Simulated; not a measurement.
The cost of calculations on C4H4Ca

C4H4Ca has 9 atoms, and is taken here as neutral and with spin multiplicity 1. A run at the r²SCAN-D4/def2-SVP level (100 basis functions) needed 3.6 s, on 2 threads of an Intel Xeon at 2.5 GHz (Skylake/Cascade Lake). Every run below took under ten seconds.

Neighbour distances: Ca–C 2.29 to 2.85 Å, C–C 1.21 to 1.42 Å, Ca–H 1.78 Å, C–H 1.06 to 1.10 Å. Single points, run with an electronic-structure code. Each run used 2 threads of an Intel Xeon at 2.5 GHz (Skylake/Cascade Lake).

Method     Basis                     Energy (hartree)  HOMO–LUMO gap (eV)  Wall time  Notes
r²SCAN-D4  def2-SVP (100 functions)  −831.94696        2.90                3.6 s      no search from other starts
HF         STO-3G (37 functions)     −821.68277        –                   0.54 s

No cost ratio is given, since the runs differ in settings.

The r²SCAN-D4/def2-SVP run was launched with:
    dft run input.yaml --threads 2 --pin off --max-ram 4350MiB --events-out events.jsonl --progress --plain --runs-dir runs

Each time is the wall time of a single run on a shared host, where other jobs can slow it. The times of the program are those of a development build of December 2026. Unless noted, its times include a search for a lower state from other starts. Results belong to these settings; their convergence is not shown here.
